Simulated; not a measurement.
# What PBE and HSE06 cost for Si17N24

The system is a supercell of composition Si17N24 with a charge of −1 per cell. A run at the HSE06 level (41 atoms, 1×1×1 shifted k mesh) finished in 44 s, on one NVIDIA H100 GPU and 4 threads of an AMD EPYC 7R13 (Zen 3), building on an earlier run. Every run below took under a minute.

Cell: 41 atoms, edges of 7.663, 7.663 and 8.778 Å, angles of 90°, 90° and 120°, 10.89 Å³ per atom. Single points with forces, run with an electronic-structure code. Settings: spin-polarised; total moment held. Each run used one NVIDIA H100 GPU and 4 threads of an AMD EPYC 7R13 (Zen 3).

| Method | Basis | k mesh | Gap (eV) | Largest force (eV/Å) | Net moment (μB) | Wall time | Notes |
| --- | --- | --- | --- | --- | --- | --- | --- |
| PBE | PAW (an earlier set), 420 eV | 2×2×2 shifted | 0.11 | 0.215 | 1.00 | 6.2 s | started from an earlier run; also populations, field gradients and analysis of states |
| r²SCAN | PAW (an earlier set), 500 eV | 1×1×1 shifted | 0.46 | 0.643 | 1.00 | 3.2 s |  |
| HSE06 | PAW (an earlier set), 420 eV | 1×1×1 shifted | 1.24 | 1.336 | 1.00 | 44 s | started from an earlier run; also populations, field gradients and analysis of states |

No ratio to PBE is drawn for r²SCAN or HSE06, since the runs differ in settings.

Times are wall-clock times, each measured once on a host shared with other jobs, which makes it rough. Other jobs may have used the GPU too. The times of the program are those of a development build of December 2026. With spin, its times can include a search for a lower state. Gaps lie between the cell's highest filled and lowest empty level on the k mesh. The 1×1×1 mesh is coarse, and a denser one would cost more. The results hold for the settings shown, and need not be converged.
